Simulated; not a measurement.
# SnH3Se at 6 levels of theory: results, times and hardware

SnH3Se has 5 atoms, and is taken here with a charge of +1 and with spin multiplicity 1. A run at the CCSD(T)/def2-TZVPP level (140 basis functions) took 27 s, on 2 threads of an Arm Neoverse V2.

Neighbour distances: Sn–Se 2.84 Å, Sn–H 1.76 Å, Se–H 1.47 Å. Single points, computed with an electronic-structure code. Settings: def2-TZVPP (140 functions); core potential. Hardware for each run: 2 threads of an Arm Neoverse V2.
- PBE-D4: 1.2 s; energy −2617.02722 hartree
- r²SCAN-D4: 3.2 s; energy −2617.45425 hartree
- B3LYP-D4: 2.1 s; energy −2617.51116 hartree
- PBE0-D4: 1.9 s; energy −2617.11090 hartree, HOMO–LUMO gap 4.29 eV
- ωB97M-V: 7.5 s; energy −2617.19368 hartree
- CCSD(T) (13 frozen orbitals): 27 s; energy −2615.30776 hartree, correlation energy −0.60937 hartree

With matching settings and hardware, r²SCAN-D4 took about 2.6 times as long as PBE-D4, ωB97M-V about 6.0 times and CCSD(T) about 22 times.

The CCSD(T) run was launched with `dft run in.yaml --threads 2 --pin off --events-out ev --progress --plain --max-ram 4352MiB`.

Each time is the wall time of a single run on a shared host, where other jobs can slow it. The program was a development build of December 2026, and later builds may differ in speed. Unless noted, its times include a search for a lower state from other starts. The results hold for the settings shown, and need not be converged.
